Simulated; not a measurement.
# How long does CCSD(T) take for C2H9GaOSi?

C2H9GaOSi (SMILES O[CH2][GaH][CH2][SiH3]) has 14 atoms, and is taken here as neutral and with spin multiplicity 1. A run at the CCSD(T)/def2-SVP level (137 basis functions) needed 35 s, on 2 threads of an Arm Neoverse V1.

Neighbour distances include: Ga–C 1.98 to 1.99 Å, Si–C 1.87 Å, C–O 1.41 Å, Ga–H 1.58 Å. Single points, run with an electronic-structure code. Each one ran with 2 threads of an Arm Neoverse V1.
- MP2 (def2-TZVPP, 309 functions; 17 frozen orbitals): 14 s; energy −2369.01876 hartree, correlation energy −0.95688 hartree
- CCSD(T) (def2-SVP, 137 functions; 17 frozen orbitals): 35 s; energy −2368.39840 hartree, correlation energy −0.86884 hartree

No cost ratio is given, since the runs differ in settings.

The CCSD(T)/def2-SVP run was launched with `dft run input.yaml --threads 2 --pin off --max-ram 5220MiB --events-out events.jsonl --progress --plain --runs-dir runs`.

Times are wall-clock times, each measured once on a shared host, where other jobs can slow it. The times of the program are those of a development build of December 2026. Unless noted, its times include a search for a lower state from other starts. Results belong to these settings; their convergence is not shown here.
